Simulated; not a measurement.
# C5H5ClN2S at 3 levels of theory: results, times and hardware

C5H5ClN2S (SMILES CN=Cc1ncsc1Cl) has 14 atoms, and is taken here as neutral and with spin multiplicity 1. A run at the CCSD(T)/def2-SVP level (159 basis functions) took 15 s, on 4 threads of an AMD EPYC 9R45 (Zen 5). Every run below took under a minute.

Neighbour distances include: C–Cl 1.71 Å, C–S 1.74 to 1.75 Å, C–N 1.27 to 1.44 Å, C–C 1.39 to 1.47 Å. Single points, run with an electronic-structure code. Each one ran with 4 threads of an AMD EPYC 9R45 (Zen 5).

| Method | Basis | Energy (hartree) | Correlation energy (hartree) | Wall time | Notes |
| --- | --- | --- | --- | --- | --- |
| MP2 | def2-TZVPP (371 functions) | −1159.82248 | −1.55995 | 6.0 s | 17 frozen orbitals |
| CCSD(T) | def2-SVP (159 functions) | −1158.98009 | −1.35789 | 15 s | 17 frozen orbitals |

No cost ratio is given, since the runs differ in settings.

Another geometry was used too. Neighbour distances include: C–Cl 1.69 Å, C–S 1.73 to 1.74 Å, C–N 1.26 to 1.43 Å, C–C 1.38 to 1.45 Å. Single point, computed with an electronic-structure code. Settings: def2-SVP (159 functions); no search from other starts. r²SCAN-D4 took 0.90 s on 4 threads of an AMD EPYC 9R45 (Zen 5). Result: energy −1160.67954 hartree.

The CCSD(T)/def2-SVP run was launched with `dft run input.yaml --threads 4 --pin off --max-ram 7830MiB --events-out events.jsonl --progress --plain --runs-dir runs`.

Each time is the wall time of a single run on a host shared with other jobs, which makes it rough. The times of the program are those of a development build of December 2026. Unless noted, its times include a search for a lower state from other starts. The results hold for the settings shown, and need not be converged.
